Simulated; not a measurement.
# Timings for C5H5ClO3: r²SCAN, CCSD(T) and more

C5H5ClO3 (SMILES O=C(O)C1OCC=C1Cl) has 14 atoms, and is taken here as neutral and with spin multiplicity 1. A run at the CCSD(T)/def2-SVP level (155 basis functions) took 71 s, on 4 threads of an Arm Neoverse V1. Every run below took under five minutes.

Neighbour distances include: C–Cl 1.72 Å, C–O 1.20 to 1.43 Å, C–C 1.34 to 1.53 Å, O–H 0.97 Å. Single points, run with an electronic-structure code. Each one ran with 4 threads of an Arm Neoverse V1.

| Method | Basis | Energy (hartree) | Correlation energy (hartree) | Wall time | Notes |
| --- | --- | --- | --- | --- | --- |
| MP2 | def2-TZVPP (360 functions) | −878.17311 | −1.67550 | 19 s | 13 frozen orbitals |
| CCSD(T) | def2-SVP (155 functions) | −877.27661 | −1.42708 | 71 s | 13 frozen orbitals |

No ratio is drawn from the two times, since the runs differ in settings.

Another geometry was used too. Neighbour distances include: C–Cl 1.70 Å, C–O 1.20 to 1.42 Å, C–C 1.33 to 1.54 Å, O–H 0.97 Å. Single point, computed with an electronic-structure code. Settings: def2-SVP (155 functions); no search from other starts. r²SCAN-D4 took 2.2 s on 4 threads of an Arm Neoverse V1. Result: energy −878.68581 hartree.

The CCSD(T)/def2-SVP run was launched with `dft run input.yaml --threads 4 --pin off --max-ram 7830MiB --events-out events.jsonl --progress --plain --runs-dir runs`.

Each time is the wall time of a single run on a shared host, where other jobs can slow it. The program was a development build of December 2026, and later builds may differ in speed. Unless noted, its times include a search for a lower state from other starts. The results hold for the settings shown, and need not be converged.
